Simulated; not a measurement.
# How long does CCSD(T) take for C2H6O2S?

C2H6O2S (SMILES CC(O)(O)S) has 11 atoms, and is taken here as neutral and with spin multiplicity 1. A run at the CCSD(T)/def2-TZVPP level (250 basis functions) finished in 2.8 min, on 4 threads of an Arm Neoverse V1.

Neighbour distances include: C–S 1.84 Å, C–O 1.39 to 1.40 Å, C–C 1.51 Å, S–H 1.34 Å. Single points, run with an electronic-structure code. Each run used 4 threads of an Arm Neoverse V1.

| Method | Basis | Energy (hartree) | Correlation energy (hartree) | HOMO–LUMO gap (eV) | Dipole (D) | Wall time | Notes |
| --- | --- | --- | --- | --- | --- | --- | --- |
| PBE-D4 | def2-TZVPP (250 functions) | −628.14843 | – | 5.16 | 1.68 | 2.6 s | also forces |
| r²SCAN-D4 | def2-TZVPP (250 functions) | −628.43023 | – | 5.75 | 1.77 | 5.0 s | also forces |
| B3LYP-D4 | def2-TZVPP (250 functions) | −628.60894 | – | 6.91 | 1.66 | 4.6 s | also forces |
| PBE0-D4 | def2-TZVPP (250 functions) | −628.18962 | – | 7.44 | – | 3.0 s |  |
| ωB97X-V | def2-TZVPP (250 functions) | −628.44419 | – | 11.97 | – | 7.5 s |  |
| B2PLYP | def2-TZVPP (250 functions) | −628.27697 | – | – | – | 5.5 s | 9 frozen orbitals |
| MP2 | def2-QZVPP (478 functions) | −627.69851 | −1.08369 | – | – | 23 s | 9 frozen orbitals |
| CCSD(T) | def2-TZVPP (250 functions) | −627.67819 | −1.08530 | – | – | 2.8 min | 9 frozen orbitals |

On like hardware and at like settings, r²SCAN-D4/def2-TZVPP took about 1.9 times as long as PBE-D4/def2-TZVPP, and B3LYP-D4/def2-TZVPP about 1.8 times. No ratio to PBE-D4/def2-TZVPP is drawn for the other higher levels, since the runs differ in settings.

The CCSD(T)/def2-TZVPP run was launched with `dft run in.yaml --threads 4 --pin off --events-out ev --progress --plain --max-ram 10444MiB`.

Each time is the wall time of a single run on a shared host, where other jobs can slow it. The times of the program are those of a development build of December 2026. Unless noted, its times include a search for a lower state from other starts. The results hold for the settings shown, and need not be converged.
